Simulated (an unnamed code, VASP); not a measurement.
# PmAs at 2 levels of theory: results, times and hardware

The system is a crystal of composition PmAs. A run at the r²SCAN level (2 atoms, 10×10×10 k mesh) finished in 70 s in the unnamed code, on 2 threads of an Arm Neoverse V1.

Cell: 2 atoms, space group F-43m, edges of 4.689 Å, angles of 60°, 36.45 Å³ per atom. Single point, computed with VASP 6.6.1. Settings: plane waves to 600 eV with PAW (As, Pm); a 6×6×6 k mesh; no spin polarisation; PBE+U (U = 6 eV on Pm) with 1 MPI rank on an Intel Xeon. Result: no gap, pressure −0.2 GPa.

Another cell: 2 atoms, space group F-43m, edges of 4.676 Å, angles of 60°, 36.16 Å³ per atom. Single point with forces and stress, computed with the unnamed code. Settings: plane waves to 600 eV with PAW; a 10×10×10 k mesh; no spin polarisation. r²SCAN took 70 s on 2 threads of an Arm Neoverse V1. Result: no gap, pressure −0.4 GPa.

The r²SCAN run was launched with `dft run input.yaml --threads 2 --pin off --max-ram 2662MiB --backend cpu --events-out ev --progress --plain --runs-dir out`.

Each time is the wall time of a single run on a shared host, where other jobs can slow it. The times of the unnamed code are those of a development build of December 2026. Results belong to these settings; their convergence is not shown here.
